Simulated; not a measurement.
# Timings for MgSiH4O2: PBE, CCSD(T) and more

MgSiH4O2 has 8 atoms, and is taken here with a charge of +1 and with spin multiplicity 2. A run at the CCSD(T)/def2-TZVPP level (192 basis functions) took 5.2 min, on 4 threads of an Arm Neoverse V1.

Neighbour distances: Si–O 1.61 Å, Mg–O 1.76 to 1.79 Å, Si–H 1.49 Å, O–H 0.95 Å. Single points, run with an electronic-structure code. Settings: unrestricted. Hardware for each run: 4 threads of an Arm Neoverse V1.

| Method | Basis | Energy (hartree) | Correlation energy (hartree) | Wall time | Notes |
| --- | --- | --- | --- | --- | --- |
| PBE-D4 | def2-TZVPP (192 functions) | −641.84689 | – | 29 s |  |
| r²SCAN-D4 | def2-TZVPP (192 functions) | −642.15669 | – | 61 s |  |
| B3LYP-D4 | def2-TZVPP (192 functions) | −642.32464 | – | 45 s |  |
| PBE0-D4 | def2-TZVPP (192 functions) | −641.87443 | – | 33 s |  |
| ωB97M-V | def2-TZVPP (192 functions) | −642.16544 | – | 2.0 min |  |
| B2PLYP | def2-TZVPP (192 functions) | −641.97036 | – | 44 s | 8 frozen orbitals |
| MP2 | def2-QZVPP (367 functions) | −641.32396 | −0.82392 | 4.2 min | 8 frozen orbitals |
| CCSD(T) | def2-TZVPP (192 functions) | −641.26926 | −0.79717 | 5.2 min | 8 frozen orbitals |

No ratio to PBE-D4/def2-TZVPP is drawn for the higher levels, because of different settings or searches for a lower state.

The CCSD(T)/def2-TZVPP run was launched with `dft run in.yaml --threads 4 --pin off --events-out ev --progress --plain --max-ram 10444MiB`.

Times are wall-clock times, each measured once on a host shared with other jobs, which makes it rough. The program was a development build of December 2026, and later builds may differ in speed. Unless noted, its times include a search for a lower state from other starts. Results belong to these settings; their convergence is not shown here.
